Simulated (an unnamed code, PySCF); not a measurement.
# What r²SCAN cost for C5H3NSe

C5H3NSe (SMILES C#Cc1cn[se]c1) has 10 atoms, and is taken here as neutral and with spin multiplicity 1. A TDDFT calculation at the PBE0/def2-SVPD level (185 basis functions) finished in PySCF.

Neighbour distances include: N–Se 1.78 Å, C–Se 1.84 Å, C–N 1.30 Å, C–C 1.20 to 1.43 Å. Single points, computed with the unnamed code. Each run used 4 threads of an Arm Neoverse V2.

| Method | Basis | Energy (hartree) | Wall time | Notes |
| --- | --- | --- | --- | --- |
| r²SCAN-D4 | def2-SVP (131 functions) | −2647.92173 | 1.4 s | no search from other starts |
| HF | STO-3G (51 functions) | −2615.93628 | 0.20 s |  |

No ratio is drawn from the two times, since the runs differ in settings.

Another geometry was used too. Neighbour distances include: N–Se 1.78 Å, C–Se 1.84 Å, C–N 1.30 Å, C–C 1.20 to 1.42 Å. TDDFT calculation with polarisability and fields on a grid, computed with PySCF 2.14.0 (with in-house routines). Settings: def2-SVPD (185 functions); density fitting; PBE0 (6 singlets and 2 triplets). Result: lowest singlet excitation 4.76 eV, HOMO–LUMO gap 5.44 eV.

The r²SCAN-D4/def2-SVP run was launched with `dft run input.yaml --threads 4 --pin off --max-ram 7830MiB --events-out events.jsonl --progress --plain --runs-dir runs`.

Times are wall-clock times, each measured once on a host shared with other jobs, which makes it rough. The unnamed code was a development build of December 2026, and later builds may differ in speed. Unless noted, its times include a search for a lower state from other starts. The results hold for the settings shown, and need not be converged.
